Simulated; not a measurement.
# How long does r²SCAN take for CH5LiOSi2?

CH5LiOSi2 has 10 atoms, and is taken here as neutral and with spin multiplicity 1. A run at the r²SCAN-D4/def2-SVP level (98 basis functions) needed 1.9 s, on 2 threads of an Arm Neoverse V2.

Neighbour distances include: Si–Si 2.32 Å, Si–O 1.58 Å, Si–C 1.91 Å, Li–Si 2.55 Å. Single points, run with an electronic-structure code. Each one ran with 2 threads of an Arm Neoverse V2.

| Method | Basis | Energy (hartree) | Wall time | Notes |
| --- | --- | --- | --- | --- |
| r²SCAN-D4 | def2-SVP (98 functions) | −702.47930 | 1.9 s | no search from other starts |
| HF | STO-3G (38 functions) | −692.72100 | 0.18 s |  |

No cost ratio is given, since the runs differ in settings.

The r²SCAN-D4/def2-SVP run was launched with `dft run input.yaml --threads 2 --pin off --max-ram 4350MiB --events-out events.jsonl --progress --plain --runs-dir runs`.

Each time is the wall time of a single run on a shared host, where other jobs can slow it. The times of the program are those of a development build of December 2026. Unless noted, its times include a search for a lower state from other starts. Results belong to these settings; their convergence is not shown here.
